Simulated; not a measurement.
The cost of calculations on COSi

COSi has 3 atoms, and is taken here as neutral and with spin multiplicity 1. A run at the CCSD(T)/def2-QZVPP level (184 basis functions) finished in 6.5 s, on one NVIDIA H100 GPU and 2 threads of an AMD EPYC 7R13 (Zen 3). Every run below took under a minute.

Neighbour distances: Si–O 1.86 Å, C–O 1.17 Å. Single points, computed with an electronic-structure code.

Method   Basis                       Energy (hartree)  Correlation energy (hartree)  Wall time  Hardware                                            Notes
PBE      cc-pVTZ (94 functions)      −402.45494        –                             7.0 s      1 thread, AMD EPYC 7R13 (Zen 3)                     unrestricted
r²SCAN   cc-pVTZ (94 functions)      −402.63744        –                             24 s       1 thread, AMD EPYC 7R13 (Zen 3)                     unrestricted
HF       cc-pVTZ (94 functions)      −401.59089        –                             4.2 s      1 thread, AMD EPYC 7R13 (Zen 3)                     unrestricted
B3LYP    cc-pVTZ (94 functions)      −402.74319        –                             9.0 s      1 thread, AMD EPYC 7R13 (Zen 3)                     unrestricted
PBE0     cc-pVTZ (94 functions)      −402.46889        –                             9.0 s      1 thread, AMD EPYC 7R13 (Zen 3)                     unrestricted
ωB97M-V  cc-pVTZ (94 functions)      −402.66763        –                             22 s       1 thread, AMD EPYC 7R13 (Zen 3)                     unrestricted
B2PLYP   cc-pVTZ (94 functions)      −402.52365        –                             8.0 s      1 thread, AMD EPYC 7R13 (Zen 3)                     7 frozen orbitals; unrestricted
RPA@PBE  cc-pVTZ (94 functions)      −402.26953        −0.72539                      12 s       1 thread, AMD EPYC 7R13 (Zen 3)                     7 frozen orbitals; unrestricted
CCSD(T)  cc-pVTZ (94 functions)      −402.04104        −0.49650                      4.2 s      1 thread, AMD EPYC 7R13 (Zen 3)                     7 frozen orbitals
CCSD(T)  def2-QZVPP (184 functions)  −402.08286        −0.52443                      6.5 s      1 × NVIDIA H100 + 2 threads, AMD EPYC 7R13 (Zen 3)  7 frozen orbitals

No ratio to PBE/cc-pVTZ is drawn for the higher levels, because of different hardware or settings or searches for a lower state. ⟨S²⟩ of the unrestricted determinant reaches 1.05, against 0.00 for a pure spin state.

The CCSD(T)/def2-QZVPP run was launched with:
    dft run in.yaml --threads 2 --pin off --events-out ev --progress --plain --max-ram 24576MiB --backend cuda --devices 0, --max-vram 18GiB

Each time is the wall time of a single run on a host shared with other jobs, which makes it rough. Other jobs may have used the GPU too. The program was a development build of December 2026, and later builds may differ in speed. Unless noted, its times include a search for a lower state from other starts. Results belong to these settings; their convergence is not shown here.
